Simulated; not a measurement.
# The cost of calculations on C4H3S

C4H3S (SMILES [c]1cccs1) has 8 atoms, and is taken here as neutral and with spin multiplicity 4, which need not be its ground state. A run at the CCSD(T)/def2-mTZVP level (107 basis functions) took 41 s, on 4 threads of an Arm Neoverse V1. Every run below took under a minute.

Neighbour distances: C–S 1.69 to 1.72 Å, C–C 1.35 to 1.43 Å, C–H 1.08 Å. Single point, computed with an electronic-structure code. Settings: def2-mTZVP (107 functions); restricted open-shell. CCSD(T) (9 frozen orbitals) took 41 s on 4 threads of an Arm Neoverse V1. Result: energy −551.25112 hartree, correlation energy −0.67353 hartree.

Another geometry was used too. Neighbour distances: C–S 1.41 to 1.58 Å, C–C 1.37 to 1.56 Å, C–H 1.00 to 1.04 Å. No bond of normal length joins C4H2S and H, which come within 1.44 Å. The geometry need not be a minimum. Single point with forces, run with an electronic-structure code. Settings: def2-TZVPP (208 functions); unrestricted; density fitting. r²SCAN50 took 6.5 s on 4 threads of an Arm Neoverse V1. Result: energy −551.92692 hartree, dipole 1.46 D.

⟨S²⟩ of the unrestricted determinant reaches 3.92, against 3.75 for a pure spin state.

The CCSD(T)/def2-mTZVP run was launched with `dft run in.yaml --threads 4 --pin off --events-out ev --progress --plain --max-ram 10444MiB`.

Each time is the wall time of a single run on a shared host, where other jobs can slow it. The program was a development build of December 2026, and later builds may differ in speed. Unless noted, its times include a search for a lower state from other starts. The results hold for the settings shown, and need not be converged.
